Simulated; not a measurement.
# How long does r²SCANh take for C3H5FOSi?

C3H5FOSi has 11 atoms, and is taken here with a charge of −1 and with spin multiplicity 2. A run at the r²SCANh-D4/def2-TZVPP level (267 basis functions) needed 43 s, on 4 threads of an Arm Neoverse V1. Every run below took under five minutes.

Neighbour distances include: Si–F 1.59 Å, Si–O 1.62 Å, Si–C 1.82 Å, C–O 1.41 Å. Single point with forces, computed with an electronic-structure code. Settings: def2-TZVPP (267 functions); unrestricted. r²SCANh-D4 took 43 s on 4 threads of an Arm Neoverse V1. Result: energy −581.82507 hartree.

Another geometry was used too. Neighbour distances include: Si–F 1.71 Å, Si–O 1.51 Å, Si–C 2.08 Å, C–O 1.52 Å. The geometry need not be a minimum. Single point with forces, computed with an electronic-structure code. Settings: aug-pcseg-2 (395 functions); unrestricted. revPBE took 2.4 min on 4 threads of an Arm Neoverse V1. Result: energy −581.77495 hartree.

The r²SCANh-D4/def2-TZVPP run was launched with `dft run in.yaml --threads 4 --pin off --events-out ev --progress --plain --max-ram 10444MiB`.

Times are wall-clock times, each measured once on a shared host, where other jobs can slow it. The times of the program are those of a development build of December 2026. Unless noted, its times include a search for a lower state from other starts. The results hold for the settings shown, and need not be converged.
